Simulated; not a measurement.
# What PBE and CCSD(T) cost for CH6AlClO

CH6AlClO has 10 atoms, and is taken here as neutral and with spin multiplicity 1. A run at the CCSD(T)/def2-TZVPP level (230 basis functions) needed 79 s, on 4 threads of an Arm Neoverse V1.

Neighbour distances include: Al–Cl 2.76 Å, Al–O 1.71 Å, Al–C 1.94 Å, Cl–H 1.28 Å. The geometry need not be a minimum. Single points, computed with an electronic-structure code. Each run used 4 threads of an Arm Neoverse V1.

| Method | Basis | Energy (hartree) | Correlation energy (hartree) | HOMO–LUMO gap (eV) | Wall time | Notes |
| --- | --- | --- | --- | --- | --- | --- |
| LDA | def2-TZVPP (230 functions) | −816.21235 | – | – | 1.2 s |  |
| PBE-D4 | def2-TZVPP (230 functions) | −819.24132 | – | – | 1.7 s |  |
| B97M-V | def2-TZVPP (230 functions) | −819.51090 | – | – | 8.0 s |  |
| r²SCAN-D4 | def2-TZVPP (230 functions) | −819.58786 | – | – | 3.7 s |  |
| HF | STO-3G (34 functions) | −808.34756 | – | – | 0.15 s |  |
| B3LYP-D4 | def2-TZVPP (230 functions) | −819.76487 | – | – | 2.1 s |  |
| PBE0-D4 | def2-TZVPP (230 functions) | −819.31105 | – | 7.33 | 2.5 s |  |
| ωB97M-V | def2-TZVPP (230 functions) | −819.61247 | – | – | 7.0 s |  |
| PBE-QIDH | def2-TZVPP (230 functions) | −819.12330 | – | – | 4.0 s | 12 frozen orbitals |
| MP2 | def2-QZVPP (434 functions) | −818.57922 | −0.77553 | – | 17 s | 12 frozen orbitals |
| RPA@PBE | def2-TZVPP (230 functions) | −818.92789 | −1.19652 | – | 4.8 s | 12 frozen orbitals |
| CCSD(T) | def2-TZVPP (230 functions) | −818.56838 | −0.79080 | – | 79 s | 12 frozen orbitals |

With matching settings and hardware, PBE-QIDH/def2-TZVPP took about 2.4 times as long as PBE-D4/def2-TZVPP, RPA@PBE/def2-TZVPP about 2.9 times and CCSD(T)/def2-TZVPP about 47 times. No ratio to PBE-D4/def2-TZVPP is drawn for MP2/def2-QZVPP, since the runs differ in settings.

The CCSD(T)/def2-TZVPP run was launched with `dft run in.yaml --threads 4 --pin off --events-out ev --progress --plain --max-ram 9574MiB`.

Each time is the wall time of a single run on a host shared with other jobs, which makes it rough. The program was a development build of December 2026, and later builds may differ in speed. Unless noted, its times include a search for a lower state from other starts. The results hold for the settings shown, and need not be converged.
